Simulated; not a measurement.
# What PBE0 and CCSD(T) cost for CH2KLi

CH2KLi has 5 atoms, and is taken here as neutral and with spin multiplicity 1. A run at the CCSD(T)/def2-TZVPP level (111 basis functions) finished in 11 s, on 1 thread of an Arm Neoverse V2.

Neighbour distances include: K–C 2.73 Å, K–Li 3.80 Å, Li–C 1.87 Å, K–H 2.90 Å. Single points, computed with an electronic-structure code. Each one ran with 1 thread of an Arm Neoverse V2.
- PBE0 (def2-TZVPD, 108 functions; also forces): 3.3 s; energy −646.44051 hartree, HOMO–LUMO gap 1.86 eV, dipole 4.67 D
- CCSD(T) (def2-TZVPP, 111 functions; 6 frozen orbitals): 11 s; energy −645.99622 hartree, correlation energy −0.45425 hartree

No ratio is drawn from the two times, since the runs differ in settings.

The CCSD(T)/def2-TZVPP run was launched with `dft run input.yaml --threads 1 --pin off --max-ram 2610MiB --events-out events.jsonl --progress --plain --runs-dir runs`.

Times are wall-clock times, each measured once on a host shared with other jobs, which makes it rough. The program was a development build of December 2026, and later builds may differ in speed. Unless noted, its times include a search for a lower state from other starts. Results belong to these settings; their convergence is not shown here.
